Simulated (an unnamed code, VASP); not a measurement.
# NiH2: results and run times by method

The system is a crystal of composition NiH2.

Cell: 3 atoms, space group Fm-3m, edges of 2.875 Å, angles of 60°, 5.60 Å³ per atom. Single points with forces, stress, bands on a path, DOS, Bader charges, populations and fields on a grid, run with the unnamed code. Settings: plane waves to 420 eV with PAW; a 20×20×20 k mesh; no spin polarisation. Hardware for each run: 1 thread of an Arm Neoverse V2.

| Method | Gap (eV) | Pressure (GPa) | Wall time |
| --- | --- | --- | --- |
| PBE | none | 0.0 | 21 s |
| PBEsol | none | −6.7 | 21 s |

Another cell: 6 atoms, space group Fm-3m, edges of 5.185 Å, angles of 33.6°, 6.32 Å³ per atom. Single point with populations, computed with VASP 6.6.1. Settings: plane waves to 660 eV with PAW (H, Ni); a 7×7×7 k mesh; spin-polarised. r²SCAN result: gap 0.14 eV, pressure −19.5 GPa.

r²SCAN includes a first step with PBE.

Each step of the r²SCAN run was launched with `mpirun -np 1 vasp_std > vasp.out`.

Times are wall-clock times, each measured once on a host shared with other jobs, which makes it rough. The unnamed code was a development build of December 2026, and later builds may differ in speed. Gaps are read on the k mesh, which can miss the band edges. Some runs may not have reached the lowest state. The results hold for the settings shown, and need not be converged.
